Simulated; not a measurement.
# CH5NO2Si: results and run times by method

CH5NO2Si (SMILES O[Si]1(O)CN1) has 10 atoms, and is taken here as neutral and with spin multiplicity 1. A run at the CCSD(T)/def2-TZVPP level (236 basis functions) took 94 s, on 4 threads of an Arm Neoverse V2. Every run below took under five minutes.

Neighbour distances include: Si–O 1.63 Å, Si–N 1.67 Å, Si–C 1.81 Å, C–N 1.53 Å. Single points, computed with an electronic-structure code. Each run used 4 threads of an Arm Neoverse V2.

| Method | Basis | Energy (hartree) | Correlation energy (hartree) | HOMO–LUMO gap (eV) | Dipole (D) | Wall time | Notes |
| --- | --- | --- | --- | --- | --- | --- | --- |
| LDA | def2-TZVPP (236 functions) | −532.95876 | – | 4.89 | – | 0.90 s |  |
| BLYP-D4 | def2-TZVPP (236 functions) | −535.95477 | – | 4.76 | – | 1.5 s |  |
| B97M-V | def2-TZVPP (236 functions) | −535.87604 | – | 5.50 | – | 6.5 s |  |
| r²SCAN-D4 | def2-TZVPP (236 functions) | −535.85452 | – | 5.75 | 0.76 | 3.5 s | also forces |
| BHLYP-D4 | def2-TZVPP (236 functions) | −535.88220 | – | 9.18 | – | 2.1 s |  |
| HSE06-D4 | def2-TZVPP (236 functions) | −535.59834 | – | 6.41 | – | 2.1 s |  |
| PBE0-D4 | def2-TZVPP (236 functions) | −535.61690 | – | 7.19 | – | 1.9 s |  |
| PBE-QIDH | def2-TZVPP (236 functions) | −535.49571 | – | – | – | 3.8 s | 9 frozen orbitals |
| MP2 | def2-QZVPP (448 functions) | −535.14977 | −1.04356 | – | – | 14 s | 9 frozen orbitals |
| RPA@PBE | def2-TZVPP (236 functions) | −535.54113 | −1.51408 | – | – | 3.6 s | 9 frozen orbitals |
| CCSD(T) | def2-TZVPP (236 functions) | −535.11362 | −1.02900 | – | – | 94 s | 9 frozen orbitals |

With matching settings and hardware, PBE-QIDH/def2-TZVPP took about 2.5 times as long as BLYP-D4/def2-TZVPP, RPA@PBE/def2-TZVPP about 2.4 times and CCSD(T)/def2-TZVPP about 63 times. No ratio to BLYP-D4/def2-TZVPP is drawn for r²SCAN-D4/def2-TZVPP or MP2/def2-QZVPP, since the runs differ in settings.

The CCSD(T)/def2-TZVPP run was launched with `dft run in.yaml --threads 4 --pin off --events-out ev --progress --plain --max-ram 10444MiB`.

Times are wall-clock times, each measured once on a host shared with other jobs, which makes it rough. The program was a development build of December 2026, and later builds may differ in speed. Unless noted, its times include a search for a lower state from other starts. The results hold for the settings shown, and need not be converged.
